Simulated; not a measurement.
# Timings for Zr7SnO16: PBE, r²SCAN and more

The system is a periodic cell of composition Zr7SnO16. A relaxation of cell and atoms at the r²SCAN level (24 atoms, 2×6×6 k mesh) finished in 7.0 min, on 8 threads of an Intel Xeon Platinum 8375C (Ice Lake). Every run below took under ten minutes.

Starting cell: 24 atoms, space group P1, edges of 10.502, 5.035 and 5.063 Å, angles of 90°, 11.15 Å³ per atom. Relaxations of cell and atoms, run with an electronic-structure code. Settings: no spin polarisation.

| Method | Basis | k mesh | Relaxed volume (Å³/atom) | Gap (eV) | Wall time | Hardware |
| --- | --- | --- | --- | --- | --- | --- |
| PBE | PAW (an earlier set), 420 eV | 2×4×4 | 11.74 | 3.51 | 91 s | 8 threads, AMD EPYC 7R43 (Zen 3) |
| PBEsol | PAW (an earlier set), 420 eV | 2×6×6 | 11.29 | 3.45 | 5.0 min | 8 threads, AMD EPYC 7R43 (Zen 3) |
| r²SCAN | PAW (an earlier set), 500 eV | 2×6×6 | 11.49 | 4.22 | 7.0 min | 8 threads, Intel Xeon Platinum 8375C (Ice Lake) |

No ratio to PBE is drawn for r²SCAN, since the runs differ in hardware and settings.

The r²SCAN run was launched with `dft run input.yaml --threads 8 --pin off --max-ram 24576MiB --backend cpu --events-out ev --progress --plain --runs-dir out`.

Times are wall-clock times, each measured once on a host shared with other jobs, which makes it rough. The times of the program are those of a development build of December 2026. Gaps are read on the k mesh, which can miss the band edges. Results belong to these settings; their convergence is not shown here.
